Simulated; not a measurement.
The cost of calculations on CH6AlBO2

CH6AlBO2 has 11 atoms, and is taken here as neutral and with spin multiplicity 1. A run at the CCSD(T)/def2-TZVPP level (250 basis functions) took 78 s, on 4 threads of an Intel Xeon Platinum 8259CL (Cascade Lake). Every run below took under five minutes.

Neighbour distances include: Al–O 1.93 Å, Al–C 1.98 Å, C–O 1.52 Å, B–O 1.36 Å. Single points, run with an electronic-structure code. Each run used 4 threads of an Intel Xeon Platinum 8259CL (Cascade Lake).

Method      Basis                       Energy (hartree)  Correlation energy (hartree)  HOMO–LUMO gap (eV)  Dipole (D)  Wall time  Notes
LDA         def2-TZVPP (250 functions)  −456.76880        –                             4.56                –           1.3 s
BLYP-D4     def2-TZVPP (250 functions)  −459.53025        –                             4.53                –           1.9 s
B97M-V      def2-TZVPP (250 functions)  −459.48634        –                             5.11                –           6.5 s
r²SCAN-D4   def2-TZVPP (250 functions)  −459.43100        –                             5.27                2.06        3.8 s      also forces
HSE06-D4    def2-TZVPP (250 functions)  −459.19744        –                             5.88                –           2.9 s
PBE0-D4     def2-TZVPP (250 functions)  −459.21506        –                             6.65                –           2.7 s
r²SCANh-D4  def2-TZVPP (250 functions)  −459.41761        –                             6.00                –           4.0 s
PBE-QIDH    def2-TZVPP (250 functions)  −459.09137        –                             –                   –           4.9 s      9 frozen orbitals
MP2         def2-QZVPP (478 functions)  −458.73481        −0.89613                      –                   –           20 s       9 frozen orbitals
RPA@PBE     def2-TZVPP (250 functions)  −459.13004        −1.36805                      –                   –           4.4 s      9 frozen orbitals
CCSD(T)     def2-TZVPP (250 functions)  −458.72339        −0.90219                      –                   –           78 s       9 frozen orbitals

On like hardware and at like settings, PBE-QIDH/def2-TZVPP took about 3.8 times as long as LDA/def2-TZVPP, RPA@PBE/def2-TZVPP about 3.4 times and CCSD(T)/def2-TZVPP about 60 times. No ratio to LDA/def2-TZVPP is drawn for r²SCAN-D4/def2-TZVPP or MP2/def2-QZVPP, since the runs differ in settings.

The CCSD(T)/def2-TZVPP run was launched with:
    dft run in.yaml --threads 4 --pin off --events-out ev --progress --plain --max-ram 10444MiB

Times are wall-clock times, each measured once on a host shared with other jobs, which makes it rough. The program was a development build of December 2026, and later builds may differ in speed. Unless noted, its times include a search for a lower state from other starts. The results hold for the settings shown, and need not be converged.
